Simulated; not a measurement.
What r²SCAN and MP2 cost for SiNOClF

SiNOClF (SMILES O=N[Si](F)Cl) has 5 atoms, and is taken here as neutral and with spin multiplicity 2. A run at the MP2/def2-TZVPP level (177 basis functions) needed 61 s, on 1 thread of an Intel Xeon Platinum 8259CL (Cascade Lake).

Neighbour distances: Si–Cl 2.05 Å, Si–F 1.62 Å, Si–N 1.78 Å, N–O 1.19 Å. Single points, run with an electronic-structure code. Settings: unrestricted. Each run used 1 thread of an Intel Xeon Platinum 8259CL (Cascade Lake).

Method  Basis                       Energy (hartree)  Correlation energy (hartree)  Dipole (D)  Wall time  Notes
PBE0    def2-TZVPD (206 functions)  −979.13961        –                             0.96        60 s       also forces
MP2     def2-TZVPP (177 functions)  −978.24929        −0.91842                      –           61 s       13 frozen orbitals

No cost ratio is given, since the runs differ in settings. ⟨S²⟩ of the unrestricted determinant reaches 1.65, against 0.75 for a pure spin state.

Another geometry was used too. Neighbour distances: Si–Cl 1.96 Å, Si–F 1.61 Å, Si–N 1.65 Å, N–O 1.24 Å. Single point, run with an electronic-structure code. Settings: def2-SVP (78 functions); unrestricted; no search from other starts. r²SCAN-D4 took 5.1 s on 1 thread of an Intel Xeon Platinum 8259CL (Cascade Lake). Result: energy −978.92249 hartree.

The MP2/def2-TZVPP run was launched with:
    dft run input.yaml --threads 1 --pin off --max-ram 2610MiB --events-out events.jsonl --progress --plain --runs-dir runs

Times are wall-clock times, each measured once on a host shared with other jobs, which makes it rough. The times of the program are those of a development build of December 2026. Unless noted, its times include a search for a lower state from other starts. Results belong to these settings; their convergence is not shown here.
